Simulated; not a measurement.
# What LDA and r²SCAN cost for BaIr

The system is a crystal of composition BaIr. A run at the r²SCAN level (2 atoms, 8×8×8 k mesh) finished in 3.2 s, on 2 threads of an Arm Neoverse V2.

Cell: 2 atoms, space group Pm-3m, edges of 3.769 Å, angles of 90°, 26.78 Å³ per atom. Single points with forces, stress and populations, run with an electronic-structure code. Settings: an 8×8×8 k mesh; no spin polarisation. Each one ran with 2 threads of an Arm Neoverse V2.

| Method | Basis | Gap (eV) | Pressure (GPa) | Wall time | Notes |
| --- | --- | --- | --- | --- | --- |
| LDA | PAW, 420 eV | none | −5.8 | 1.3 s |  |
| PBEsol | PAW, 420 eV | none | −3.9 | 1.4 s |  |
| r²SCAN | PAW, 500 eV | none | −0.5 | 3.2 s | also fields on a grid |

No ratio to LDA is drawn for r²SCAN, since the runs differ in settings.

The r²SCAN run was launched with `dft run input.yaml --threads 2 --pin off --max-ram 2662MiB --backend cpu --events-out ev --progress --plain --runs-dir out`.

Times are wall-clock times, each measured once on a shared host, where other jobs can slow it. The times of the program are those of a development build of December 2026. The results hold for the settings shown, and need not be converged.
